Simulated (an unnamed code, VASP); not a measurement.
# What PBE and HSE06 cost for Si48H18O

The system is a slab of composition Si48H18O. A run at the HSE06-D3(BJ) level (67 atoms, 1×1×1 k mesh) took 21 s in the unnamed code, on one NVIDIA H100 GPU and 4 threads of an AMD EPYC 7R13 (Zen 3).

Cell: 67 atoms, edges of 10.862, 10.862 and 23.428 Å, angles of 90°. Single points, run with the unnamed code. Settings: a 1×1×1 k mesh; no spin polarisation. Each one ran with one NVIDIA H100 GPU and 4 threads of an AMD EPYC 7R13 (Zen 3).

| Method | Basis | Gap (eV) | Largest force (eV/Å) | Wall time | Notes |
| --- | --- | --- | --- | --- | --- |
| PBE | PAW, 420 eV | 0.51 | 0.365 | 6.4 s | also forces |
| RPBE | PAW, 420 eV | 0.51 | 0.436 | 6.4 s | also forces |
| r²SCAN | PAW, 500 eV | 0.57 | 0.505 | 11 s | also forces |
| HSE06-D3(BJ) | PAW, 420 eV | 0.84 | – | 21 s |  |

No ratio to PBE is drawn for r²SCAN or HSE06-D3(BJ), since the runs differ in settings. From PBE to HSE06-D3(BJ) the gap goes from 0.51 to 0.84 eV. At one k point in this cell, the results of HSE06-D3(BJ) may be off.

Cell: 67 atoms, edges of 10.862, 10.862 and 23.428 Å, angles of 90°. Its atoms' positions may differ from those above. Single points with forces and stress, run with VASP 6.6.1. Settings: a 1×1×1 k mesh; no spin polarisation.

| Method | Basis | Gap (eV) | Largest force (eV/Å) | Hardware | Notes |
| --- | --- | --- | --- | --- | --- |
| PBE-D3(BJ) | PAW (H, O, Si), 520 eV | – | 0.378 | 1 MPI rank, AMD EPYC (Zen 5) | also fields on a grid |
| r²SCAN | PAW (H, O, Si), 580 eV | – | 0.529 | 1 MPI rank, Intel Xeon |  |
| HSE06-D3(BJ) | PAW (H, O, Si), 520 eV | 0.95 | 0.644 | 4 MPI ranks, AMD EPYC 7R13 (Zen 3) | PRECFOCK = Fast |

Each step of the HSE06-D3(BJ) (VASP) run was launched with `mpirun -np 4 vasp_gam > vasp.out`.

Times are wall-clock times, each measured once on a shared host, where other jobs can slow it. Other jobs may have used the GPU too. The unnamed code was a development build of December 2026, and later builds may differ in speed. Gaps lie between the cell's highest filled and lowest empty level on the k mesh. The results hold for the settings shown, and need not be converged.
